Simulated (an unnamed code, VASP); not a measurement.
# How long does r²SCAN take for Be6S?

The system is a crystal of composition Be6S. A run at the r²SCAN level (7 atoms, 14×14×14 k mesh) finished in 57 s in the unnamed code, on 1 thread of an Intel Xeon at 2.5 GHz (Skylake/Cascade Lake).

Starting cell: 7 atoms, space group I4/mmm, edges of 5.925 Å, angles of 146.2°, 146.2° and 48.6°, 9.18 Å³ per atom. Relaxation of cell and atoms, computed with VASP 6.6.1. Settings: plane waves to 600 eV with PAW (Be, S); a 6×6×6 k mesh; no spin polarisation; PBE. Result: relaxed volume 9.75 Å³/atom, no gap.

Another cell: 7 atoms, space group I4/mmm, edges of 6.777 Å, angles of 152°, 152° and 40°, 9.76 Å³ per atom. Single point with forces and stress, run with the unnamed code. Settings: plane waves to 500 eV with PAW; a 14×14×14 k mesh; no spin polarisation. r²SCAN took 57 s on 1 thread of an Intel Xeon at 2.5 GHz (Skylake/Cascade Lake). Result: no gap, pressure 0.1 GPa, largest force 0.034 eV/Å.

The r²SCAN run was launched with `dft run input.yaml --threads 1 --pin off --max-ram 2560MiB --backend cpu --events-out ev --progress --plain --runs-dir out`.

Times are wall-clock times, each measured once on a shared host, where other jobs can slow it. The unnamed code was a development build of December 2026, and later builds may differ in speed. The results hold for the settings shown, and need not be converged.
